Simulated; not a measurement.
# Timings for CH4CdS2: B97M-V and B97

CH4CdS2 has 8 atoms, and is taken here with a charge of +1 and with spin multiplicity 2. A run at the B97/def2-mTZVPP level (126 basis functions) finished in 16 s, on 4 threads of an AMD EPYC 7B13 (Zen 3).

Neighbour distances: Cd–S 2.45 to 2.46 Å, C–S 1.91 Å, S–H 1.41 Å, C–H 1.14 Å. The geometry need not be a minimum. Single point with forces, run with an electronic-structure code. Settings: def2-mTZVPP (126 functions); unrestricted; core potential. B97 took 16 s on 4 threads of an AMD EPYC 7B13 (Zen 3). Result: energy −1004.32380 hartree.

Another geometry was used too. Neighbour distances: Cd–S 2.11 to 2.40 Å, C–S 2.09 Å, S–H 1.29 Å, C–H 0.94 to 1.17 Å. The geometry need not be a minimum. Single point, computed with an electronic-structure code. Settings: def2-TZVPD (205 functions); unrestricted; core potential. B97M-V took 36 s on 4 threads of an AMD EPYC 7B13 (Zen 3). Result: energy −1004.17781 hartree.

The B97/def2-mTZVPP run was launched with `dft run in.yaml --threads 4 --pin off --events-out ev --progress --plain --max-ram 10444MiB`.

Each time is the wall time of a single run on a host shared with other jobs, which makes it rough. The program was a development build of December 2026, and later builds may differ in speed. Unless noted, its times include a search for a lower state from other starts. Results belong to these settings; their convergence is not shown here.
